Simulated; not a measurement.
# How long does CCSD(T) take for C4H7NSe?

C4H7NSe (SMILES CC(C#N)C[SeH]) has 13 atoms, and is taken here as neutral and with spin multiplicity 1. A run at the CCSD(T)/def2-SVP level (137 basis functions) finished in 28 s, on 4 threads of an Arm Neoverse V1.

Neighbour distances include: C–Se 1.97 Å, C–N 1.16 Å, C–C 1.47 to 1.54 Å, Se–H 1.48 Å. Single points, run with an electronic-structure code. Each run used 4 threads of an Arm Neoverse V1.
- MP2 (def2-TZVPP, 301 functions; 14 frozen orbitals): 8.1 s; energy −2611.04315 hartree, correlation energy −1.13524 hartree
- CCSD(T) (def2-SVP, 137 functions; 14 frozen orbitals): 28 s; energy −2610.39994 hartree, correlation energy −1.02555 hartree

No ratio is drawn from the two times, since the runs differ in settings.

Another geometry was used too. Neighbour distances include: C–Se 1.98 Å, C–N 1.14 Å, C–C 1.45 to 1.53 Å, Se–H 1.45 Å. Single point, computed with an electronic-structure code. Settings: def2-SVP (137 functions); no search from other starts. r²SCAN-D4 took 2.2 s on 4 threads of an Arm Neoverse V1. Result: energy −2612.34023 hartree.

The CCSD(T)/def2-SVP run was launched with `dft run input.yaml --threads 4 --pin off --max-ram 7830MiB --events-out events.jsonl --progress --plain --runs-dir runs`.

Times are wall-clock times, each measured once on a shared host, where other jobs can slow it. The times of the program are those of a development build of December 2026. Unless noted, its times include a search for a lower state from other starts. The results hold for the settings shown, and need not be converged.
